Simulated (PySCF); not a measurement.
What HF and MP2 cost for C2H7GaOS

C2H7GaOS (SMILES C[O][Ga]([CH3])[SH]) has 12 atoms, and is taken here as neutral and with spin multiplicity 1. A run at the MP2/6-31G** level (127 basis functions) took 53 s in PySCF, on 1 thread of an Arm Neoverse V2.

Neighbour distances include: Ga–S 2.20 Å, Ga–O 1.79 Å, Ga–C 1.95 Å, C–O 1.40 Å. Single points with forces, computed with PySCF 2.14.0. Hardware for each run: 1 thread of an Arm Neoverse V2.

Method  Basis                     Energy (hartree)  Correlation energy (hartree)  HOMO–LUMO gap (eV)  Dipole (D)  Wall time  Notes
HF      def2-SVP (127 functions)  −2475.02686       –                             12.77               2.48        17 s
B3LYP   6-31G* (113 functions)    −2478.52658       –                             6.43                2.42        70 s       Cartesian functions
PBE0    def2-SVP (127 functions)  −2477.69660       –                             6.98                2.23        74 s
MP2     6-31G** (127 functions)   −2476.06108       −0.84372                      –                   –           53 s       17 frozen orbitals

At the same numerical settings on the same kind of machine, PBE0/def2-SVP took about 4.5 times as long as HF/def2-SVP. No ratio to HF/def2-SVP is drawn for B3LYP/6-31G* or MP2/6-31G**, since the runs differ in settings.

The MP2/6-31G** run was launched with:
    OMP_NUM_THREADS=1 python job.py

Each time is the wall time of a single run on a shared host, where other jobs can slow it. Results belong to these settings; their convergence is not shown here.
